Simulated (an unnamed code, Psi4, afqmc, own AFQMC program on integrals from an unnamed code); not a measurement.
# How long does CCSD(T) take for HO2?

HO2 has 3 atoms, and is taken here as neutral and with spin multiplicity 2. A geometry optimisation at the CCSD(T)/aug-cc-pV(T+d)Z level (115 basis functions) finished in 9.2 min in the unnamed code, on 8 threads of an Arm Neoverse V1. Every run below took under ten minutes.

Neighbour distances: O–O 1.48 Å, O–H 0.96 Å. Single points, run with the unnamed code. Settings: unrestricted.

| Method | Basis | Energy (hartree) | Correlation energy (hartree) | Wall time | Hardware | Notes |
| --- | --- | --- | --- | --- | --- | --- |
| BLYP | def2-TZVPPD (97 functions) | −150.96228 | – | 6.0 s | 1 thread, Arm Neoverse V2 |  |
| SVWN5 | def2-TZVPPD (97 functions) | −149.88998 | – | 2.9 s | 1 thread, Arm Neoverse V2 |  |
| r²SCAN | def2-TZVPPD (97 functions) | −150.89337 | – | 7.2 s | 1 thread, Arm Neoverse V2 |  |
| HF | def2-TZVPPD (97 functions) | −150.22910 | – | 3.0 s | 1 thread, Arm Neoverse V2 |  |
| B3LYP | def2-TZVPPD (97 functions) | −150.96619 | – | 4.2 s | 1 thread, Arm Neoverse V2 |  |
| PBE0 | def2-TZVPPD (97 functions) | −150.80294 | – | 4.5 s | 1 thread, Arm Neoverse V2 |  |
| ωB97M-V | def2-TZVPPD (97 functions) | −150.91773 | – | 31 s | 1 thread, Arm Neoverse V2 |  |
| PBE-QIDH | def2-TZVPPD (97 functions) | −150.77117 | – | 8.7 s | 1 thread, Arm Neoverse V2 | 2 frozen orbitals |
| MP2 | def2-TZVPPD (97 functions) | −150.66437 | −0.43527 | 3.6 s | 1 thread, Arm Neoverse V2 | 2 frozen orbitals |
| RPA@PBE | def2-TZVPPD (97 functions) | −150.91888 | −0.73650 | 9.9 s | 1 thread, Arm Neoverse V2 | 2 frozen orbitals |
| CCSD(T) | def2-TZVPPD (97 functions) | −150.71224 | −0.48314 | 21 s | 1 thread, Arm Neoverse V2 | 2 frozen orbitals |
| CCSDT | STO-3G (11 functions) | −148.27715 | −0.09475 | 0.38 s | 1 thread, Arm Neoverse V1 | 2 frozen orbitals |
| CCSDT(Q) | STO-3G (11 functions) | −148.27721 | −0.09481 | 0.54 s | 1 thread, Arm Neoverse V1 | 2 frozen orbitals |
| CCSDTQ | STO-3G (11 functions) | −148.27722 | −0.09482 | 23 s | 1 thread, Arm Neoverse V1 | 2 frozen orbitals |
| full CI | STO-3G (11 functions) | −148.27722 | – | 0.40 s | 1 thread, Arm Neoverse V1 | 2 frozen orbitals |

No ratio to BLYP/def2-TZVPPD is drawn for the higher levels, because of different hardware or settings or searches for a lower state. MP2/def2-TZVPPD gives 90 % of the correlation energy of CCSD(T)/def2-TZVPPD. The T1 diagnostic reaches 0.051, so coupled cluster is less dependable here than usual.

Neighbour distances at the start: O–O 1.33 Å, O–H 0.97 Å. Geometry optimisations, computed with the unnamed code. Settings: aug-cc-pV(T+d)Z (115 functions); unrestricted.

| Method | Energy (hartree) | Correlation energy (hartree) | Dipole (D) | Wall time | Hardware | Notes |
| --- | --- | --- | --- | --- | --- | --- |
| PBE | −150.82602 | – | 2.23 | 7.3 s | 4 threads, Arm Neoverse V1 |  |
| r²SCAN | −150.90085 | – | 2.18 | 10 s | 4 threads, Arm Neoverse V1 |  |
| B3LYP | −150.97335 | – | 2.20 | 22 s | 4 threads, Arm Neoverse V1 |  |
| B2PLYP | −150.87803 | – | – | 25 s | 4 threads, Arm Neoverse V1 | 2 frozen orbitals |
| MP2 | −150.69262 | −0.45254 | – | 12 s | 4 threads, Arm Neoverse V1 | 2 frozen orbitals |
| CCSD(T) | −150.72668 | −0.48755 | – | 9.2 min | 8 threads, Arm Neoverse V1 | 2 frozen orbitals |

No ratio to PBE is drawn for the higher levels, because of different hardware or settings or possibly different numbers of steps.

Neighbour distances: O–O 1.48 Å, O–H 0.96 Å. Single points, run with Psi4 1.11. Settings: def2-TZVPPD (97 functions); unrestricted. Hardware for each run: 1 thread of an Intel Xeon at 2.5 GHz (Skylake/Cascade Lake).

| Method | Energy (hartree) | Correlation energy (hartree) | Dipole (D) | Notes |
| --- | --- | --- | --- | --- |
| PBE | −150.82081 | – | 2.07 | also forces |
| r²SCAN | −150.89336 | – | 1.99 |  |
| HF | −150.22910 | – | 1.84 | also forces |
| HSE06 | −150.81723 | – | 1.95 |  |
| B2PLYP | −150.86797 | – | – | 2 frozen orbitals; density fitting for correlation |
| MP2 | −150.66437 | −0.43527 | – | 2 frozen orbitals |
| MP3 | −150.67519 | −0.44609 | – | 2 frozen orbitals |
| CCSD(T) | −150.71224 | −0.48314 | – | 2 frozen orbitals |

MP2 gives 90 % of the correlation energy of CCSD(T). The T1 diagnostic reaches 0.072, so coupled cluster is less dependable here than usual.

Another geometry was used too. Neighbour distances: O–O 1.31 Å, O–H 0.97 Å. Single point, run with afqmc (an in-house AFQMC program). Settings: cc-pVDZ (33 functions); unrestricted; 13 correlated electrons; integrals made beforehand. AFQMC/HF (phaseless, with the HF trial state; statistical error 2.46 millihartree) result: energy −150.55622 hartree.

The CCSD(T)/aug-cc-pV(T+d)Z run was launched with `dft run input.yaml --threads 8 --pin off --max-ram 16384MiB --backend cpu --events-out ev --progress --plain --runs-dir out`.

Times are wall-clock times, each measured once on a host shared with other jobs, which makes it rough. The unnamed code was a development build of December 2026, and later builds may differ in speed. Unless noted, its times include a search for a lower state from other starts. Results belong to these settings; their convergence is not shown here.
